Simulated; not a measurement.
# How long does CCSD(T) take for Au2O?

Au2O has 3 atoms, and is taken here as neutral and with spin multiplicity 1. A run at the CCSD(T)/def2-TZVPP level (143 basis functions) needed 39 s, on 2 threads of an Arm Neoverse V1, building on an earlier run. Every run below took under a minute.

Neighbour distances: Au–Au 2.99 Å, Au–O 1.94 Å. Single points, computed with an electronic-structure code. Settings: no search from other starts; core potential; started from an earlier run. Each one ran with 2 threads of an Arm Neoverse V1.

| Method | Basis | Energy (hartree) | Correlation energy (hartree) | HOMO–LUMO gap (eV) | Wall time | Notes |
| --- | --- | --- | --- | --- | --- | --- |
| PBE-D4 | def2-TZVP (111 functions) | −346.68030 | – | 1.21 | 1.5 s |  |
| r²SCAN-D4 | def2-TZVP (111 functions) | −346.74346 | – | 1.66 | 3.7 s |  |
| BHLYP-D4 | def2-TZVP (111 functions) | −346.33245 | – | 5.49 | 2.4 s |  |
| r²SCAN0-D4 | def2-TZVP (111 functions) | −346.59309 | – | 3.92 | 4.2 s |  |
| ωB97M-V | def2-TZVP (111 functions) | −346.45507 | – | 7.70 | 7.0 s |  |
| B2PLYP | def2-TZVP (111 functions) | −346.22369 | – | – | 4.0 s | 1 frozen orbital |
| MP2 | def2-TZVP (111 functions) | −345.49577 | −1.11748 | – | 2.1 s | 1 frozen orbital |
| RPA@PBE | def2-TZVP (111 functions) | −345.77482 | −1.46954 | – | 4.7 s | 1 frozen orbital |
| CCSD(T) | def2-TZVPP (143 functions) | −345.83194 | −1.45048 | – | 39 s | 1 frozen orbital |

No ratio to PBE-D4/def2-TZVP is drawn for the higher levels, because of different settings or a start from an earlier run.

The CCSD(T)/def2-TZVPP run was launched with `dft run in.yaml --threads 2 --pin off --events-out ev --progress --plain --max-ram 4352MiB`.

Each time is the wall time of a single run on a host shared with other jobs, which makes it rough. The times of the program are those of a development build of December 2026. The results hold for the settings shown, and need not be converged.
